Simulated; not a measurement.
# What PBE and CCSD(T) cost for Mg2H2

Mg2H2 has 4 atoms, and is taken here as neutral and with spin multiplicity 1. A run at the CCSD(T)/def2-TZVPD level (88 basis functions) took 2.0 s, on 4 threads of an Arm Neoverse V1, building on an earlier run.

Neighbour distances: Mg–Mg 2.89 Å, Mg–H 1.73 Å. Single points, computed with an electronic-structure code. Settings: no search from other starts. Each run used 4 threads of an Arm Neoverse V1.

| Method | Basis | Energy (hartree) | Correlation energy (hartree) | HOMO–LUMO gap (eV) | Dipole (D) | Wall time | Notes |
| --- | --- | --- | --- | --- | --- | --- | --- |
| BLYP-D4 | def2-TZVP (76 functions) | −401.32228 | – | 2.66 | – | 0.40 s | started from an earlier run |
| PBE-D4 | def2-TZVP (76 functions) | −401.05666 | – | 2.63 | 0.01 | 0.45 s | started from an earlier run; also forces |
| r²SCAN-D4 | def2-TZVP (76 functions) | −401.24983 | – | 2.98 | – | 0.90 s | started from an earlier run |
| HF | def2-TZVP (76 functions) | −400.90196 | – | – | – | 0.20 s | scalar-relativistic |
| HSE06-D4 | def2-TZVP (76 functions) | −401.08486 | – | 3.35 | – | 0.55 s | started from an earlier run |
| r²SCAN0-D4 | def2-TZVP (76 functions) | −401.23994 | – | 4.28 | – | 1.1 s | started from an earlier run |
| ωB97X-V | def2-TZVP (76 functions) | −401.23972 | – | 7.75 | – | 1.4 s | started from an earlier run |
| B2PLYP | def2-TZVP (76 functions) | −401.17064 | – | – | – | 0.65 s | 2 frozen orbitals; started from an earlier run |
| MP2 | def2-TZVP (76 functions) | −400.73838 | −0.39640 | – | – | 0.25 s | 2 frozen orbitals; started from an earlier run |
| RPA@PBE | def2-TZVP (76 functions) | −400.98297 | −0.65814 | – | – | 0.70 s | 2 frozen orbitals; started from an earlier run |
| CCSD(T) | def2-TZVPD (88 functions) | −400.78059 | −0.43845 | – | – | 2.0 s | 2 frozen orbitals; started from an earlier run |

No ratio to PBE-D4/def2-TZVP is drawn for the higher levels, since the runs differ in settings.

The CCSD(T)/def2-TZVPD run was launched with `dft run in.yaml --threads 4 --pin off --events-out ev --progress --plain --max-ram 3916MiB`.

Times are wall-clock times, each measured once on a host shared with other jobs, which makes it rough. The times of the program are those of a development build of December 2026. The results hold for the settings shown, and need not be converged.
